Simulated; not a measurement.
# The cost of calculations on C2H7AlBe

C2H7AlBe (SMILES [BeH][AlH][CH2]C) has 11 atoms, and is taken here as neutral and with spin multiplicity 1. A run at the r²SCAN-D4/def2-SVP level (90 basis functions) took 1.7 s, on 2 threads of an Arm Neoverse V1. Every run below took under ten seconds.

Neighbour distances include: Al–C 2.02 Å, Be–Al 2.29 Å, C–C 1.54 Å, Al–H 1.60 Å. Single points, computed with an electronic-structure code. Each one ran with 2 threads of an Arm Neoverse V1.
- r²SCAN-D4 (def2-SVP, 90 functions; no search from other starts): 1.7 s; energy −337.29591 hartree
- HF (STO-3G, 31 functions): 0.12 s; energy −332.32655 hartree

No ratio is drawn from the two times, since the runs differ in settings.

The r²SCAN-D4/def2-SVP run was launched with `dft run input.yaml --threads 2 --pin off --max-ram 4350MiB --events-out events.jsonl --progress --plain --runs-dir runs`.

Each time is the wall time of a single run on a shared host, where other jobs can slow it. The times of the program are those of a development build of December 2026. Unless noted, its times include a search for a lower state from other starts. The results hold for the settings shown, and need not be converged.
